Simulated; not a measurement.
# CHAlF2O at 2 levels of theory: results, times and hardware

CHAlF2O has 6 atoms, and is taken here as neutral and with spin multiplicity 1. A run at the r²SCAN-D4/def2-SVP level (79 basis functions) took 5.4 s, on 1 thread of an AMD EPYC (Zen 3).

Neighbour distances: Al–F 1.69 Å, Al–O 2.11 Å, C–O 1.16 Å, F–H 0.94 Å. No bond of normal length joins CAlFO and HF, which come within 2.02 Å. Single points, computed with an electronic-structure code. Hardware for each run: 1 thread of an AMD EPYC (Zen 3).
- r²SCAN-D4 (def2-SVP, 79 functions; no search from other starts): 5.4 s; energy −555.53882 hartree
- HF (STO-3G, 30 functions): 0.54 s; energy −546.79270 hartree

No cost ratio is given, since the runs differ in settings. A busy host probably lengthened the run of r²SCAN-D4/def2-SVP.

The r²SCAN-D4/def2-SVP run was launched with `dft run input.yaml --threads 1 --pin off --max-ram 2610MiB --events-out events.jsonl --progress --plain --runs-dir runs`.

Each time is the wall time of a single run on a shared host, where other jobs can slow it. The program was a development build of December 2026, and later builds may differ in speed. Unless noted, its times include a search for a lower state from other starts. The results hold for the settings shown, and need not be converged.
